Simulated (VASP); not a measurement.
# The cost of calculations on KYO3

The system is a crystal of composition KYO3. A run at the r²SCAN-D3(BJ) level (5 atoms, 6×6×6 k mesh) took 4.7 min in VASP, with 1 MPI rank on an AMD EPYC 7R13 (Zen 3).

Cell: 5 atoms, space group Pm-3m, edges of 4.407 Å, angles of 90°, 17.12 Å³ per atom. Single points, run with VASP 6.6.1. Settings: no spin polarisation.

| Method | Basis | k mesh | Gap (eV) | Pressure (GPa) | Wall time | Hardware |
| --- | --- | --- | --- | --- | --- | --- |
| PBEsol | PAW (K_sv, O, Y_sv), 600 eV | 5×5×5 | none | −1.4 | 25 s | 1 MPI rank, Intel Xeon Platinum 8488C (Sapphire Rapids) |
| r²SCAN-D3(BJ) | PAW (K_sv, O, Y_sv), 660 eV | 6×6×6 | none | −0.1 | 4.7 min | 1 MPI rank, AMD EPYC 7R13 (Zen 3) |

No cost ratio is given, since the runs differ in hardware and settings. The time of r²SCAN-D3(BJ) includes a first step with PBE, which took 76 s. A busy host probably lengthened the runs of PBEsol and r²SCAN-D3(BJ).

Each step of the r²SCAN-D3(BJ) run was launched with `mpirun -np 1 vasp_std > vasp.out`.

Each time is the wall time of a single run on a host shared with other jobs, which makes it rough. Results belong to these settings; their convergence is not shown here.
